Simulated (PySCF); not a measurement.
C2H6O2Yb at 2 levels of theory: results, times and hardware

C2H6O2Yb has 11 atoms, and is taken here with a charge of +1 and with spin multiplicity 1. A run at the CAM-B3LYP level (119 basis functions) needed 9.3 s in PySCF, on 2 threads of an Arm Neoverse V1, building on an earlier run.

Neighbour distances: Yb–O 1.92 Å, C–O 1.40 Å, C–H 1.10 Å. Single points with forces, run with PySCF 2.14.0. Settings: Yb lcecp-1-SVP with ECP59, O def2-SVP, C def2-SVP, H def2-SVP (119 functions); density fitting; 13 f electrons in the core, outside the multiplicity; started from an earlier run. Each run used 2 threads of an Arm Neoverse V1.

Method     Energy (hartree)  HOMO–LUMO gap (eV)  Wall time
CAM-B3LYP  −269.24467        7.16                9.3 s
ωB97X      −269.31370        9.56                9.4 s

No ratio is drawn from the two times, because of a start from an earlier run.

The CAM-B3LYP run was launched with:
    OMP_NUM_THREADS=2 python run.py

Times are wall-clock times, each measured once on a shared host, where other jobs can slow it. The results hold for the settings shown, and need not be converged.
